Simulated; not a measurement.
Timings for CdSi2NH6F: MP2 and CCSD(T)

CdSi2NH6F has 11 atoms, and is taken here as neutral and with spin multiplicity 3, which need not be its ground state. A run at the CCSD(T)/def2-SVP level (125 basis functions) finished in 2.9 min, on 2 threads of an Arm Neoverse V1. Every run below took under five minutes.

Neighbour distances include: Cd–Si 2.45 Å, Cd–F 2.01 Å, Cd–N 2.40 Å, Si–Si 2.33 Å. Single points, run with an electronic-structure code. Settings: unrestricted; core potential. Hardware for each run: 2 threads of an Arm Neoverse V1.

Method   Basis                       Energy (hartree)  Correlation energy (hartree)  Wall time  Notes
MP2      def2-TZVPP (286 functions)  −903.60394        −1.40861                      19 s       12 frozen orbitals
CCSD(T)  def2-SVP (125 functions)    −902.73392        −0.97170                      2.9 min    12 frozen orbitals

No cost ratio is given, since the runs differ in settings.

The CCSD(T)/def2-SVP run was launched with:
    dft run input.yaml --threads 2 --pin off --max-ram 5220MiB --events-out events.jsonl --progress --plain --runs-dir runs

Times are wall-clock times, each measured once on a host shared with other jobs, which makes it rough. The times of the program are those of a development build of December 2026. Unless noted, its times include a search for a lower state from other starts. Results belong to these settings; their convergence is not shown here.
